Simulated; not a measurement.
C4H8AlN: results and run times by method

C4H8AlN (SMILES C[CH2][Al]([CH3])[C]#N) has 14 atoms, and is taken here as neutral and with spin multiplicity 1. A run at the CCSD(T)/def2-SVP level (128 basis functions) took 41 s, on 2 threads of an AMD EPYC (Zen 3). Every run below took under a minute.

Neighbour distances: Al–C 1.94 to 1.96 Å, C–N 1.16 Å, C–C 1.53 Å, C–H 1.10 to 1.11 Å. Single points, run with an electronic-structure code. Each one ran with 2 threads of an AMD EPYC (Zen 3).

Method   Basis                       Energy (hartree)  Correlation energy (hartree)  HOMO–LUMO gap (eV)  Dipole (D)  Wall time  Notes
PBE0     def2-SVPD (188 functions)   −453.83555        –                             6.27                4.29        16 s       also forces
MP2      def2-TZVPP (309 functions)  −453.54812        −0.94015                      –                   –           24 s       10 frozen orbitals
CCSD(T)  def2-SVP (128 functions)    −453.13971        −0.85473                      –                   –           41 s       10 frozen orbitals

No ratio to PBE0/def2-SVPD is drawn for MP2/def2-TZVPP or CCSD(T)/def2-SVP, since the runs differ in settings.

Another geometry was used too. Neighbour distances: Al–C 1.98 to 2.00 Å, C–N 1.15 Å, C–C 1.54 Å, C–H 1.09 to 1.10 Å. Single point, computed with an electronic-structure code. Settings: def2-SVP (128 functions); no search from other starts. r²SCAN-D4 took 5.1 s on 2 threads of an AMD EPYC (Zen 3). Result: energy −454.03408 hartree, HOMO–LUMO gap 4.67 eV.

The CCSD(T)/def2-SVP run was launched with:
    dft run input.yaml --threads 2 --pin off --max-ram 5220MiB --events-out events.jsonl --progress --plain --runs-dir runs

Each time is the wall time of a single run on a host shared with other jobs, which makes it rough. The program was a development build of December 2026, and later builds may differ in speed. Unless noted, its times include a search for a lower state from other starts. Results belong to these settings; their convergence is not shown here.
